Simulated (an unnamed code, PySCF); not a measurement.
# What CCSD(T) cost for C2H3FO3S

C2H3FO3S (SMILES O=S(=O)(O)C=CF) has 10 atoms, and is taken here as neutral and with spin multiplicity 1. A run at the CCSD(T)/def2-SVP level (117 basis functions) needed 28 s in the unnamed code, on 2 threads of an Arm Neoverse V1.

Neighbour distances include: S–O 1.42 to 1.60 Å, C–S 1.79 Å, C–F 1.33 Å, C–C 1.31 Å. TDDFT calculations with polarisability, run with PySCF 2.14.0 (with in-house routines). Settings: def2-SVPD (183 functions); density fitting. Each run used 1 thread of an Arm Neoverse V2.

| Method | Lowest singlet excitation (eV) | HOMO–LUMO gap (eV) | Notes |
| --- | --- | --- | --- |
| OLYP | 5.51 | 5.13 | 6 singlets and 5 triplets; also fields on a grid |
| PBE0 | 6.62 | 7.42 | 6 singlets and 2 triplets |

Another geometry was used too. Neighbour distances include: S–O 1.45 to 1.64 Å, C–S 1.78 Å, C–F 1.33 Å, C–C 1.33 Å. Single points, computed with the unnamed code. Hardware for each run: 2 threads of an Arm Neoverse V1.

| Method | Basis | Energy (hartree) | Correlation energy (hartree) | Wall time | Notes |
| --- | --- | --- | --- | --- | --- |
| MP2 | def2-TZVPP (270 functions) | −800.61952 | −1.46693 | 10 s | 11 frozen orbitals |
| CCSD(T) | def2-SVP (117 functions) | −799.65686 | −1.20533 | 28 s | 11 frozen orbitals |

No ratio is drawn from the two times, since the runs differ in settings.

Neighbour distances include: S–O 1.42 to 1.60 Å, C–S 1.79 Å, C–F 1.33 Å, C–C 1.31 Å. Single point, run with the unnamed code. Settings: def2-SVP (117 functions); no search from other starts. r²SCAN-D4 took 2.5 s on 2 threads of an Arm Neoverse V1. Result: energy −800.96256 hartree.

The CCSD(T)/def2-SVP run was launched with `dft run input.yaml --threads 2 --pin off --max-ram 4350MiB --events-out events.jsonl --progress --plain --runs-dir runs`.

Times are wall-clock times, each measured once on a host shared with other jobs, which makes it rough. The unnamed code was a development build of December 2026, and later builds may differ in speed. Unless noted, its times include a search for a lower state from other starts. The results hold for the settings shown, and need not be converged.
